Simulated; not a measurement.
# Timings for C2H9NSi2: PBE and B3LYP

C2H9NSi2 has 14 atoms, and is taken here as neutral and with spin multiplicity 1. A geometry optimisation at the B3LYP-D4/def2-SVP level (123 basis functions) needed 83 s, on 2 threads of an Arm Neoverse V1.

Neighbour distances at the start include: Si–Si 2.75 Å, Si–N 1.60 to 1.65 Å, Si–C 2.31 Å, C–N 1.43 Å. Geometry optimisations, computed with an electronic-structure code. Settings: def2-SVP (123 functions).
- PBE-D4: 16 s on 4 threads of an Arm Neoverse V2; energy −714.58447 hartree, dipole 1.13 D
- B3LYP-D4: 83 s on 2 threads of an Arm Neoverse V1; energy −715.12433 hartree, dipole 1.23 D

No cost ratio is given, since the runs differ in hardware and settings.

The B3LYP-D4 run was launched with `dft run input.yaml --threads 2 --pin off --max-ram 3072MiB --backend cpu --events-out ev --progress --plain --runs-dir out`.

Each time is the wall time of a single run on a shared host, where other jobs can slow it. The times of the program are those of a development build of December 2026. Unless noted, its times include a search for a lower state from other starts. The results hold for the settings shown, and need not be converged.
